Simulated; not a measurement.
Si2O2 at 10 levels of theory: results, times and hardware

Si2O2 has 4 atoms, and is taken here as neutral and with spin multiplicity 5, which need not be its ground state. A run at the CCSD(T)/def2-TZVPP level (146 basis functions) needed 9.0 s, on 4 threads of an Arm Neoverse V1, building on an earlier run. Every run below took under ten seconds.

Neighbour distances: Si–Si 2.34 Å, Si–O 1.70 Å. Single points, computed with an electronic-structure code. Settings: unrestricted; no search from other starts; started from an earlier run. Each run used 4 threads of an Arm Neoverse V1.

Method     Basis                       Energy (hartree)  Correlation energy (hartree)  Wall time  Notes
BLYP-D4    def2-TZVP (136 functions)   −729.37878        –                             1.4 s
PBE-D4     def2-TZVP (136 functions)   −728.94708        –                             1.3 s
r²SCAN-D4  def2-TZVP (136 functions)   −729.27811        –                             3.1 s
HF         def2-TZVP (136 functions)   −727.60837        –                             0.80 s
B3LYP-D4   def2-TZVP (136 functions)   −729.42030        –                             1.6 s
HSE06-D4   def2-TZVP (136 functions)   −728.97327        –                             1.9 s
PBE0-D4    def2-TZVP (136 functions)   −728.99231        –                             1.7 s
MP2        def2-TZVP (136 functions)   −728.20019        −0.59180                      1.1 s      12 frozen orbitals
RPA@PBE    def2-TZVP (136 functions)   −728.50224        −0.95887                      1.9 s      12 frozen orbitals
CCSD(T)    def2-TZVPP (146 functions)  −728.23681        −0.62808                      9.0 s      12 frozen orbitals

No ratio to PBE-D4/def2-TZVP is drawn for the higher levels, because of different settings or a start from an earlier run.

The CCSD(T)/def2-TZVPP run was launched with:
    dft run in.yaml --threads 4 --pin off --events-out ev --progress --plain --max-ram 3916MiB

Each time is the wall time of a single run on a shared host, where other jobs can slow it. The times of the program are those of a development build of December 2026. The results hold for the settings shown, and need not be converged.
